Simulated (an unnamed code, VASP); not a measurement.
# CaO: results and run times by method

The system is a periodic cell of composition CaO. A run at the HSE06 level (64 atoms, 1×1×1 k mesh) finished in 5.6 min in the unnamed code, on 7 threads of an Arm Neoverse V2.

Cell: 64 atoms, space group Fm-3m, edges of 9.535 Å, angles of 90°, 13.55 Å³ per atom. Single points with forces, populations and analysis of states, computed with the unnamed code. Settings: no spin polarisation.

| Method | Basis | k mesh | Gap (eV) | Wall time | Hardware | Notes |
| --- | --- | --- | --- | --- | --- | --- |
| LDA | PAW, 420 eV | 1×1×1 shifted | 4.23 | 16 s | 1 × NVIDIA H100 + 2 threads, AMD EPYC 7R13 (Zen 3) | symmetry off |
| PBE | PAW, 420 eV | 1×1×1 shifted | 4.38 | 19 s | 1 × NVIDIA H100 + 2 threads, AMD EPYC 7R13 (Zen 3) | symmetry off |
| r²SCAN | PAW, 500 eV | 1×1×1 | 4.13 | 15 s | 7 threads, Arm Neoverse V2 |  |
| HSE06 | PAW, 420 eV | 1×1×1 | 5.28 | 5.6 min | 7 threads, Arm Neoverse V2 |  |
| PBE0 | PAW, 420 eV | 1×1×1 shifted | 6.85 | 34 s | 1 × NVIDIA H100 + 2 threads, AMD EPYC 7R13 (Zen 3) | symmetry off |

No ratio to PBE is drawn for r²SCAN, HSE06 or PBE0, because of different hardware or settings or a GPU on a shared host. The gap is 2.47 eV wider with PBE0 than with PBE.

The cell is the same as above. Single points, run with VASP 6.6.1. Settings: plane waves to 520 eV with PAW (Ca_sv, O); no spin polarisation.

| Method | k mesh | Gap (eV) | Pressure (GPa) | Hardware | Notes |
| --- | --- | --- | --- | --- | --- |
| PBEsol | 3×3×3 | 3.52 | 0.7 | 1 × NVIDIA H100 + 1 MPI rank, AMD EPYC 7R13 (Zen 3) |  |
| r²SCAN | 1×1×1 | 4.12 | 4.4 | 1 MPI rank, AMD EPYC 7571 | also fields on a grid |
| HSE06 | 1×1×1 | 5.27 | 4.1 | 1 × NVIDIA H100 + 1 MPI rank, Intel Xeon Platinum 8481C (Sapphire Rapids) | PRECFOCK = Fast |

Each step of the HSE06 (VASP) run was launched with `mpirun -np 1 vasp_gam > vasp.out`.

Times are wall-clock times, each measured once on a host shared with other jobs, which makes it rough. Other jobs may have used the GPU too. The unnamed code was a development build of December 2026, and later builds may differ in speed. Gaps are read on the k mesh, which can miss the band edges. The results hold for the settings shown, and need not be converged.
